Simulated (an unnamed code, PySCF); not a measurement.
# Timings for C3H9Ga: MP2 and more

C3H9Ga (SMILES C[CH2][GaH][CH3]) has 13 atoms, and is taken here as neutral and with spin multiplicity 1. A run at the MP2/6-31G** level (119 basis functions) took 59 s in PySCF, on 1 thread of an Intel Xeon at 2.7 GHz.

Neighbour distances: Ga–C 1.97 to 1.98 Å, C–C 1.52 Å, Ga–H 1.58 Å, C–H 1.09 to 1.10 Å. Single points, computed with PySCF 2.14.0. Each one ran with 1 thread of an Intel Xeon at 2.7 GHz.

| Method | Basis | Energy (hartree) | Correlation energy (hartree) | HOMO–LUMO gap (eV) | Dipole (D) | Wall time | Notes |
| --- | --- | --- | --- | --- | --- | --- | --- |
| HF | def2-SVP (119 functions) | −2041.74622 | – | 12.02 | 0.49 | 20 s | also forces |
| B3LYP | 6-31G* (98 functions) | −2044.35677 | – | 5.73 | 0.63 | 55 s | Cartesian functions; also forces |
| PBE0 | def2-SVP (119 functions) | −2043.83987 | – | 6.32 | 0.59 | 70 s | also forces |
| MP2 | 6-31G** (119 functions) | −2042.49574 | −0.69234 | – | – | 59 s | 12 frozen orbitals; also forces |
| CCSD(T) | STO-3G (42 functions) | −2018.60876 | −0.27685 | – | – | 3.0 s | 12 frozen orbitals |

At the same numerical settings on the same kind of machine, PBE0/def2-SVP took about 3.5 times as long as HF/def2-SVP. No ratio to HF/def2-SVP is drawn for B3LYP/6-31G*, MP2/6-31G** or CCSD(T)/STO-3G, since the runs differ in settings.

Another geometry was used too. Neighbour distances: Ga–C 2.04 to 2.06 Å, C–C 1.53 Å, Ga–H 1.60 Å, C–H 1.09 to 1.10 Å. Single point, computed with the unnamed code. Settings: def2-SVP (119 functions); no search from other starts. r²SCAN-D4 result: energy −2044.15133 hartree.

The MP2/6-31G** run was launched with `OMP_NUM_THREADS=1 python job.py`.

Times are wall-clock times, each measured once on a host shared with other jobs, which makes it rough. The unnamed code was a development build of December 2026. Results belong to these settings; their convergence is not shown here.
